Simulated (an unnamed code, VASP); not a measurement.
# How long does HSE06 take for NaSnF3?

The system is a crystal of composition NaSnF3. A run at the HSE06 level (5 atoms, 4×4×4 k mesh) needed 21 min in VASP, with 4 MPI ranks on an Intel Xeon Platinum 8488C (Sapphire Rapids).

Cell: 5 atoms, space group Pm-3m, edges of 4.633 Å, angles of 90°, 19.89 Å³ per atom. Single points, run with VASP 6.6.1. Settings: no spin polarisation.
- PBE (plane waves to 600 eV with PAW (F, Na_pv, Sn_d); 4×4×4 mesh): 25 s with 1 MPI rank on an AMD EPYC (Zen 5); gap 0.85 eV, pressure 1.6 GPa
- r²SCAN (plane waves to 520 eV with PAW (F, Na_pv, Sn_d); 6×6×6 mesh; also fields on a grid): 71 s with 1 MPI rank on an Intel Xeon 6975P-C (Granite Rapids); gap 1.13 eV, pressure 0.0 GPa
- HF (plane waves to 520 eV with PAW (F, Na_pv, Sn_d); 4×4×4 mesh): 19 min with 4 MPI ranks on an Intel Xeon Platinum 8559C (Emerald Rapids); gap 6.68 eV, pressure 3.5 GPa
- HSE06 (plane waves to 520 eV with PAW (F, Na_pv, Sn_d); 4×4×4 mesh): 21 min with 4 MPI ranks on an Intel Xeon Platinum 8488C (Sapphire Rapids); gap 1.55 eV, pressure 0.9 GPa
- PBE0 (plane waves to 520 eV with PAW (F, Na_pv, Sn_d); 4×4×4 mesh): 16 min with 4 MPI ranks on an Intel Xeon Platinum 8375C (Ice Lake); gap 2.26 eV, pressure 0.8 GPa

No ratio to PBE is drawn for r²SCAN, HSE06 or PBE0, since the runs differ in hardware and settings. The times of r²SCAN, HF, HSE06 and PBE0 include a first step with PBE, which took 14 s, 9.0 s, 11 s and 11 s. A busy host probably lengthened the run of PBE0.

Starting cell: 5 atoms, space group Pm-3m, edges of 4.621 Å, angles of 90°, 19.73 Å³ per atom. Relaxation of cell and atoms, run with the unnamed code. Further output: fields on a grid. Settings: plane waves to 500 eV with PAW; a 6×6×6 k mesh; no spin polarisation; r²SCAN+rVV10. Result: relaxed volume 19.64 Å³/atom, gap 0.96 eV.

Each step of the HSE06 run was launched with `mpirun -np 4 vasp_std > vasp.out`.

Each time is the wall time of a single run on a host shared with other jobs, which makes it rough. Gaps are read on the k mesh, which can miss the band edges. Results belong to these settings; their convergence is not shown here.
